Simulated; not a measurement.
CH4FNOS at 11 levels of theory: results, times and hardware

CH4FNOS (SMILES NC(O)(F)S) has 9 atoms, and is taken here as neutral and with spin multiplicity 1. A run at the CCSD(T)/def2-TZVPP level (222 basis functions) took 74 s, on 4 threads of an Intel Xeon Platinum 8488C (Sapphire Rapids). Every run below took under five minutes.

Neighbour distances include: C–S 1.83 Å, C–F 1.38 Å, C–O 1.37 Å, C–N 1.42 Å. Single points, run with an electronic-structure code. Each one ran with 4 threads of an Intel Xeon Platinum 8488C (Sapphire Rapids).

Method        Basis                       Energy (hartree)  Correlation energy (hartree)  HOMO–LUMO gap (eV)  Dipole (D)  Wall time  Notes
BLYP-D4       def2-TZVPP (222 functions)  −668.61661        –                             5.17                –           1.6 s
revPBE-D4     def2-TZVPP (222 functions)  −668.52241        –                             5.29                –           1.5 s
B97M-V        def2-TZVPP (222 functions)  −668.48933        –                             5.90                –           4.4 s
r²SCAN-D4     def2-TZVPP (222 functions)  −668.50648        –                             5.86                1.62        2.9 s      also forces
CAM-B3LYP-D4  def2-TZVPP (222 functions)  −668.58779        –                             9.95                –           2.4 s
HSE06-D4      def2-TZVPP (222 functions)  −668.22570        –                             6.78                –           2.3 s
PBE0-D4       def2-TZVPP (222 functions)  −668.24557        –                             7.56                –           2.3 s
PBE-QIDH      def2-TZVPP (222 functions)  −668.11849        –                             –                   –           4.6 s      9 frozen orbitals
MP2           def2-QZVPP (418 functions)  −667.76262        −1.13044                      –                   –           15 s       9 frozen orbitals
RPA@PBE       def2-TZVPP (222 functions)  −668.17514        −1.62861                      –                   –           4.6 s      9 frozen orbitals
CCSD(T)       def2-TZVPP (222 functions)  −667.72282        −1.11402                      –                   –           74 s       9 frozen orbitals

On like hardware and at like settings, PBE-QIDH/def2-TZVPP took about 2.9 times as long as BLYP-D4/def2-TZVPP, RPA@PBE/def2-TZVPP about 3.0 times and CCSD(T)/def2-TZVPP about 47 times. No ratio to BLYP-D4/def2-TZVPP is drawn for r²SCAN-D4/def2-TZVPP or MP2/def2-QZVPP, since the runs differ in settings.

Neighbour distances at the start include: C–S 1.86 Å, C–F 1.39 Å, C–O 1.38 Å, C–N 1.43 Å. Geometry optimisations, run with an electronic-structure code.

Method     Basis                      Energy (hartree)  Dipole (D)  Wall time  Hardware
r²SCAN-D4  def2-SVP (94 functions)    −668.03887        1.62        80 s       1 thread, Arm Neoverse N1
PBE0-D4    def2-TZVP (185 functions)  −668.24187        1.61        19 s       4 threads, Intel Xeon Platinum 8488C (Sapphire Rapids)

No ratio is drawn from the two times, since the runs differ in hardware and settings.

The CCSD(T)/def2-TZVPP run was launched with:
    dft run in.yaml --threads 4 --pin off --events-out ev --progress --plain --max-ram 10444MiB

Times are wall-clock times, each measured once on a shared host, where other jobs can slow it. The program was a development build of December 2026, and later builds may differ in speed. Unless noted, its times include a search for a lower state from other starts. The results hold for the settings shown, and need not be converged.
